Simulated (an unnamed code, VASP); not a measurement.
# Tl2GeF4: PBEsol and r²SCAN

The system is a crystal of composition Tl2GeF4. A relaxation of cell and atoms at the r²SCAN+rVV10 level (7 atoms, 4×6×4 k mesh) finished in 5.2 min in the unnamed code, on 4 threads of an Arm Neoverse V1.

Starting cell: 7 atoms, space group Pm, edges of 6.316, 4.254 and 6.317 Å, angles of 90°, 93.1° and 90°, 24.21 Å³ per atom. Relaxation of cell and atoms, run with the unnamed code. Settings: plane waves to 500 eV with PAW; a 4×6×4 k mesh; no spin polarisation. r²SCAN+rVV10 took 5.2 min on 4 threads of an Arm Neoverse V1. Result: relaxed volume 22.24 Å³/atom, gap 3.48 eV.

The cell is the same as at the start above. Single point with forces and stress, run with VASP 6.6.1. Settings: plane waves to 600 eV with PAW (F, Ge_d, Tl_d); a 4×6×4 k mesh; no spin polarisation; PBEsol. Result: gap 3.39 eV, pressure −0.1 GPa, largest force 0.091 eV/Å.

The r²SCAN+rVV10 run was launched with `dft run input.yaml --threads 4 --pin off --max-ram 4608MiB --backend cpu --events-out ev --progress --plain --runs-dir out`.

Times are wall-clock times, each measured once on a shared host, where other jobs can slow it. The unnamed code was a development build of December 2026, and later builds may differ in speed. Gaps are read on the k mesh, which can miss the band edges. The results hold for the settings shown, and need not be converged.
